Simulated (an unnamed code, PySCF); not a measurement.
# How long does CCSD(T) take for C3H6Si?

C3H6Si (SMILES C#CC[SiH3]) has 10 atoms, and is taken here as neutral and with spin multiplicity 1. A run at the CCSD(T)/def2-TZVPP level (219 basis functions) took 52 s in the unnamed code, on 2 threads of an AMD EPYC 9R14 (Zen 4). Every run below took under a minute.

Neighbour distances: Si–C 1.89 Å, C–C 1.20 to 1.45 Å, Si–H 1.48 to 1.49 Å, C–H 1.06 to 1.09 Å. Single points, run with the unnamed code. Each run used 2 threads of an AMD EPYC 9R14 (Zen 4).

| Method | Basis | Energy (hartree) | Correlation energy (hartree) | HOMO–LUMO gap (eV) | Dipole (D) | Wall time | Notes |
| --- | --- | --- | --- | --- | --- | --- | --- |
| LDA | def2-TZVPP (219 functions) | −405.11178 | – | 5.93 | – | 1.1 s |  |
| BLYP-D4 | def2-TZVPP (219 functions) | −407.35409 | – | 5.93 | – | 1.7 s |  |
| B97M-V | def2-TZVPP (219 functions) | −407.32708 | – | 6.38 | – | 6.5 s |  |
| r²SCAN-D4 | def2-TZVPP (219 functions) | −407.29618 | – | 6.63 | 0.73 | 3.5 s | also forces |
| BHLYP-D4 | def2-TZVPP (219 functions) | −407.33355 | – | 9.74 | – | 2.5 s |  |
| HSE06-D4 | def2-TZVPP (219 functions) | −407.11573 | – | 7.20 | – | 2.6 s |  |
| PBE0-D4 | def2-TZVPP (219 functions) | −407.13013 | – | 7.97 | – | 2.4 s |  |
| PBE-QIDH | def2-TZVPP (219 functions) | −407.02158 | – | – | – | 4.1 s | 8 frozen orbitals |
| MP2 | def2-QZVPP (421 functions) | −406.67458 | −0.64243 | – | – | 16 s | 8 frozen orbitals |
| RPA@PBE | def2-TZVPP (219 functions) | −407.00972 | −1.03475 | – | – | 4.2 s | 8 frozen orbitals |
| CCSD(T) | def2-TZVPP (219 functions) | −406.68972 | −0.67168 | – | – | 52 s | 8 frozen orbitals |

At the same numerical settings on the same kind of machine, PBE-QIDH/def2-TZVPP took about 3.7 times as long as LDA/def2-TZVPP, RPA@PBE/def2-TZVPP about 3.8 times and CCSD(T)/def2-TZVPP about 47 times. No ratio to LDA/def2-TZVPP is drawn for r²SCAN-D4/def2-TZVPP or MP2/def2-QZVPP, since the runs differ in settings.

Another geometry was used too. Neighbour distances: Si–C 1.90 Å, C–C 1.21 to 1.45 Å, Si–H 1.49 to 1.50 Å, C–H 1.07 to 1.10 Å. NMR calculations, run with PySCF 2.14.0 (with in-house routines). Settings: pcSseg-2 (235 functions); density fitting. Hardware for each run: 1 thread of an Arm Neoverse N1.

| Method | Mean C shielding (ppm) | Mean H shielding (ppm) | HOMO–LUMO gap (eV) |
| --- | --- | --- | --- |
| PBE | 127.0 | 28.25 | 5.78 |
| PBE0 | 130.6 | 28.38 | 7.69 |

The CCSD(T)/def2-TZVPP run was launched with `dft run in.yaml --threads 2 --pin off --events-out ev --progress --plain --max-ram 4352MiB`.

Times are wall-clock times, each measured once on a host shared with other jobs, which makes it rough. The times of the unnamed code are those of a development build of December 2026. Unless noted, its times include a search for a lower state from other starts. Results belong to these settings; their convergence is not shown here.
